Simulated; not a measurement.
# Si3As at 2 levels of theory: results, times and hardware

The system is a crystal of composition Si3As. A relaxation of cell and atoms at the r²SCAN level (4 atoms, 4×4×4 k mesh) took 14 s, on 1 thread of an Intel Xeon 6975P-C (Granite Rapids). Every run below took under a minute.

Starting cell: 4 atoms, space group Fm-3m, edges of 4.729 Å, angles of 60°, 18.70 Å³ per atom. Relaxations of cell and atoms, run with an electronic-structure code. Settings: a 4×4×4 k mesh; no spin polarisation. Each run used 1 thread of an Intel Xeon 6975P-C (Granite Rapids).
- PBE (plane waves to 420 eV with PAW): 5.4 s; relaxed volume 15.48 Å³/atom, no gap
- r²SCAN (plane waves to 500 eV with PAW): 14 s; relaxed volume 15.17 Å³/atom, no gap

No cost ratio is given, since the runs differ in settings.

The r²SCAN run was launched with `dft run input.yaml --threads 1 --pin off --max-ram 2560MiB --backend cpu --events-out ev --progress --plain --runs-dir out`.

Times are wall-clock times, each measured once on a shared host, where other jobs can slow it. The program was a development build of December 2026, and later builds may differ in speed. Results belong to these settings; their convergence is not shown here.
